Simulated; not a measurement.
# C28H12ClMnN4 at 3 levels of theory: results, times and hardware

C28H12ClMnN4 has 46 atoms, and is taken here with a charge of −1 and with spin multiplicity 4, which need not be its ground state. A run at the PBE0-D4/def2-TZVP level (1146 basis functions) took 69 s, on one NVIDIA H100 GPU and 4 threads of an AMD EPYC 7R13 (Zen 3). Every run below took under five minutes.

Neighbour distances include: Mn–Cl 2.27 Å, Mn–N 2.04 Å, C–N 1.38 Å, C–C 1.23 to 1.44 Å. Single points, run with an electronic-structure code. Settings: def2-TZVP (1146 functions); unrestricted; no search from other starts; density fitting. Hardware for each run: one NVIDIA H100 GPU and 4 threads of an AMD EPYC 7R13 (Zen 3).

| Method | Energy (hartree) | Wall time | Notes |
| --- | --- | --- | --- |
| PBE-D4 | −2902.97255 | 35 s | started from an earlier run |
| r²SCAN-D4 | −2904.15599 | 29 s | started from an earlier run |
| PBE0-D4 | −2903.04100 | 69 s |  |

No ratio to PBE-D4 is drawn for r²SCAN-D4 or PBE0-D4, because of different settings or a start from an earlier run. ⟨S²⟩ of the unrestricted determinant reaches 4.79, against 3.75 for a pure spin state.

The PBE0-D4 run was launched with `dft run in.yaml --threads 4 --pin off --events-out ev --progress --plain --max-ram 66560MiB --backend cuda --devices 0, --max-vram 37GiB`.

Each time is the wall time of a single run on a shared host, where other jobs can slow it. Other jobs may have used the GPU too. The times of the program are those of a development build of December 2026. Results belong to these settings; their convergence is not shown here.
